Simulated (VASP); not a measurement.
Mg3Zr: results and run times by method

The system is a crystal of composition Mg3Zr. A run at the r²SCAN level (4 atoms, 6×6×6 k mesh) took 1.9 min in VASP, with 1 MPI rank on an AMD EPYC (Zen 5).

Cell: 4 atoms, space group Fm-3m, edges of 4.986 Å, angles of 60°, 21.91 Å³ per atom. Single points, run with VASP 6.6.1. Settings: a 6×6×6 k mesh; no spin polarisation.

Method  Basis                    Gap (eV)  Pressure (GPa)  Wall time  Hardware                                               Notes
LDA     PAW (Mg, Zr_sv), 520 eV  none      −3.9            23 s       1 MPI rank, Intel Xeon Platinum 8259CL (Cascade Lake)
PBEsol  PAW (Mg, Zr_sv), 600 eV  none      −1.4            59 s       1 MPI rank, Intel Xeon
r²SCAN  PAW (Mg, Zr_sv), 660 eV  none      −0.6            1.9 min    1 MPI rank, AMD EPYC (Zen 5)                           also fields on a grid

No ratio to LDA is drawn for r²SCAN, since the runs differ in hardware and settings. The time of r²SCAN includes a first step with PBE, which took 27 s.

Starting cell: 4 atoms, space group Pm-3m, edges of 4.890 Å, angles of 90°, 29.23 Å³ per atom. Relaxation of cell and atoms, run with VASP 6.6.1. Settings: plane waves to 600 eV with PAW (Mg, Zr_sv); a 4×4×4 k mesh; no spin polarisation. r²SCAN took 4.9 min with 1 MPI rank on an AMD EPYC (Zen 5). Result: relaxed volume 21.96 Å³/atom, no gap.

The time of r²SCAN includes a first step with PBE, which took 12 s.

Each step of the r²SCAN (single point) run was launched with:
    mpirun -np 1 vasp_std > vasp.out

Each time is the wall time of a single run on a host shared with other jobs, which makes it rough. Results belong to these settings; their convergence is not shown here.
